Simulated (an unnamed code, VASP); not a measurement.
# PbGe3Se4: results and run times by method

The system is a crystal of composition PbGe3Se4. A relaxation of cell and atoms at the r²SCAN+rVV10 level (8 atoms, 4×4×4 k mesh) finished in 54 min in VASP, with 1 MPI rank on an AMD EPYC (Zen 5).

Starting cell: 8 atoms, space group P-43m, edges of 6.395 Å, angles of 90°, 32.69 Å³ per atom. Relaxation of cell and atoms, run with VASP 6.6.1. Settings: plane waves to 550 eV with PAW (Ge_d, Pb_d, Se); a 4×4×4 k mesh; no spin polarisation. r²SCAN+rVV10 took 54 min with 1 MPI rank on an AMD EPYC (Zen 5). Result: relaxed volume 32.86 Å³/atom, gap 0.30 eV.

The time of r²SCAN+rVV10 includes a first relaxation with PBE, which took 9.6 min.

Starting cell: 8 atoms, space group P-43m, edges of 5.952 Å, angles of 90°, 26.36 Å³ per atom. Relaxation of cell and atoms, run with the unnamed code. Settings: plane waves to 420 eV with PAW; a 4×4×4 k mesh; no spin polarisation; PBEsol. Result: relaxed volume 32.69 Å³/atom, gap 0.13 eV.

Each step of the r²SCAN+rVV10 run was launched with `mpirun -np 1 vasp_std > vasp.out`.

Times are wall-clock times, each measured once on a shared host, where other jobs can slow it. The unnamed code was a development build of December 2026. Gaps are read on the k mesh, which can miss the band edges. The results hold for the settings shown, and need not be converged.
